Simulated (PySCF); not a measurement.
# Timings for C4H10N2P2S: CAM-B3LYP and PBE0

C4H10N2P2S (SMILES CN1C=CN(C)P1(P)=S) has 19 atoms, and is taken here as neutral and with spin multiplicity 1. An NMR calculation at the PBE0/pcSseg-1 level (224 basis functions) finished in 49 s in PySCF, on 1 thread of an Intel Xeon Platinum 8488C (Sapphire Rapids). Every run below took under five minutes.

Neighbour distances include: P–S 1.93 Å, P–P 2.26 Å, P–N 1.70 Å, C–N 1.40 to 1.44 Å. NMR calculations, run with PySCF 2.14.0 (with in-house routines). Settings: pcSseg-1 (224 functions); density fitting. Hardware for each run: 1 thread of an Intel Xeon Platinum 8488C (Sapphire Rapids).

| Method | Mean C shielding (ppm) | Mean H shielding (ppm) | HOMO–LUMO gap (eV) | Wall time | Notes |
| --- | --- | --- | --- | --- | --- |
| CAM-B3LYP | 106.3 | 27.96 | 7.35 | 62 s |  |
| PBE0 | 109.3 | 27.70 | 4.95 | 49 s | continuum solvent, chloroform |

No cost ratio is given, since the runs differ in settings.

Times are wall-clock times, each measured once on a host shared with other jobs, which makes it rough. Results belong to these settings; their convergence is not shown here.
